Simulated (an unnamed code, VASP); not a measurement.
# How long does r²SCAN take for BaMnBiF?

The system is a crystal of composition BaMnBiF. A relaxation of cell and atoms at the r²SCAN level (8 atoms, 6×6×4 k mesh) finished in 6.9 min in the unnamed code, on 4 threads of an Arm Neoverse N1, building on an earlier run.

Starting cell: 8 atoms, space group P4/nmm, edges of 4.598, 4.598 and 9.905 Å, angles of 90°, 26.17 Å³ per atom. Relaxation of cell and atoms, computed with the unnamed code. Further output: populations. Settings: plane waves to 500 eV with PAW; a 6×6×4 k mesh; spin-polarised; started from an earlier run. r²SCAN took 6.9 min on 4 threads of an Arm Neoverse N1. Result: relaxed volume 25.64 Å³/atom, gap 1.05 eV.

Starting cell: 8 atoms, space group P4/nmm, edges of 4.520, 4.520 and 9.875 Å, angles of 90°, 25.22 Å³ per atom. Relaxation of cell and atoms, run with VASP 6.6.1. Further output: populations. Settings: plane waves to 600 eV with PAW (Ba_sv, Bi_d, F, Mn_pv); a 6×6×4 k mesh; spin-polarised; PBE. Result: relaxed volume 26.44 Å³/atom, no gap, net moment 9.01 μB.

The r²SCAN run was launched with `dft run input.yaml --threads 4 --pin off --max-ram 10240MiB --backend cpu --events-out ev --progress --plain --runs-dir out`.

Times are wall-clock times, each measured once on a host shared with other jobs, which makes it rough. The unnamed code was a development build of December 2026, and later builds may differ in speed. With spin, its times can include a search for a lower state. Gaps are read on the k mesh, which can miss the band edges. The results hold for the settings shown, and need not be converged.
